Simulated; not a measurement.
# C48H46: results and run times by method

C48H46 has 94 atoms, and is taken here as neutral and with spin multiplicity 3, which need not be its ground state. A run at the PBE0-D4/def2-TZVP level (1764 basis functions) needed 81 s, on one NVIDIA H100 GPU and 11 threads of an AMD EPYC 7R13 (Zen 3). Every run below took under five minutes.

Neighbour distances: C–C 1.53 to 1.59 Å, C–H 1.11 to 1.12 Å. Single points, computed with an electronic-structure code. Settings: def2-TZVP (1764 functions); unrestricted; no search from other starts; density fitting. Each run used one NVIDIA H100 GPU and 11 threads of an AMD EPYC 7R13 (Zen 3).

| Method | Energy (hartree) | Wall time | Notes |
| --- | --- | --- | --- |
| PBE-D4 | −1855.17483 | 62 s | started from an earlier run |
| PBE0-D4 | −1855.42312 | 81 s |  |

No cost ratio is given, since the runs differ in settings.

The PBE0-D4 run was launched with `dft run in.yaml --threads 11 --pin off --events-out ev --progress --plain --max-ram 174080MiB --backend cuda --devices 0, --max-vram 75GiB`.

Each time is the wall time of a single run on a shared host, where other jobs can slow it. The program was a development build of December 2026, and later builds may differ in speed. Results belong to these settings; their convergence is not shown here.
